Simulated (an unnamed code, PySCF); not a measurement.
C2H3NS: results and run times by method

C2H3NS (SMILES CSC#N) has 7 atoms, and is taken here as neutral and with spin multiplicity 1. A run at the CCSD(T)/def2-TZVPP level (177 basis functions) finished in 34 s in the unnamed code, on 2 threads of an Arm Neoverse V1.

Neighbour distances: C–S 1.68 to 1.81 Å, C–N 1.16 Å, C–H 1.09 Å. Single points, computed with the unnamed code. Hardware for each run: 2 threads of an Arm Neoverse V1.

Method     Basis                       Energy (hartree)  Correlation energy (hartree)  HOMO–LUMO gap (eV)  Dipole (D)  Wall time  Notes
LDA        def2-TZVPP (177 functions)  −528.45788        –                             4.53                –           1.1 s
revPBE-D4  def2-TZVPP (177 functions)  −530.91140        –                             4.64                –           1.7 s
B97M-V     def2-TZVPP (177 functions)  −530.89127        –                             5.19                –           7.5 s
r²SCAN-D4  def2-TZVPP (177 functions)  −530.89567        –                             5.07                4.29        3.9 s      also forces
HSE06-D4   def2-TZVPP (177 functions)  −530.68958        –                             6.05                –           2.5 s
PBE0-D4    def2-TZVPP (177 functions)  −530.70431        –                             6.84                –           2.4 s
ωB97X-V    def2-TZVPP (177 functions)  −530.89650        –                             11.37               –           6.5 s
B2PLYP     def2-TZVPP (177 functions)  −530.76668        –                             –                   –           3.9 s      8 frozen orbitals
MP2        def2-QZVPP (331 functions)  −530.25772        −0.73511                      –                   –           13 s       8 frozen orbitals
RPA@PBE    def2-TZVPP (177 functions)  −530.56570        −1.10382                      –                   –           4.7 s      8 frozen orbitals
CCSD(T)    def2-TZVPP (177 functions)  −530.25286        −0.74694                      –                   –           34 s       8 frozen orbitals

At the same numerical settings on the same kind of machine, B2PLYP/def2-TZVPP took about 3.7 times as long as LDA/def2-TZVPP, RPA@PBE/def2-TZVPP about 4.4 times and CCSD(T)/def2-TZVPP about 32 times. No ratio to LDA/def2-TZVPP is drawn for r²SCAN-D4/def2-TZVPP or MP2/def2-QZVPP, since the runs differ in settings.

Neighbour distances: C–S 1.68 to 1.81 Å, C–N 1.16 Å, C–H 1.09 Å. NMR calculations, computed with PySCF 2.14.0 (with in-house routines). Settings: pcSseg-2 (193 functions); density fitting. Each one ran with 1 thread of an Intel Xeon Platinum 8259CL (Cascade Lake).

Method   Mean C shielding (ppm)  Mean H shielding (ppm)  HOMO–LUMO gap (eV)
KT3      118.3                   29.25                   4.65
ωB97X-D  114.2                   29.34                   10.43

At the same numerical settings on the same kind of machine, ωB97X-D took about as long as KT3.

The CCSD(T)/def2-TZVPP run was launched with:
    dft run in.yaml --threads 2 --pin off --events-out ev --progress --plain --max-ram 4352MiB

Times are wall-clock times, each measured once on a shared host, where other jobs can slow it. The times of the unnamed code are those of a development build of December 2026. Unless noted, its times include a search for a lower state from other starts. Results belong to these settings; their convergence is not shown here.
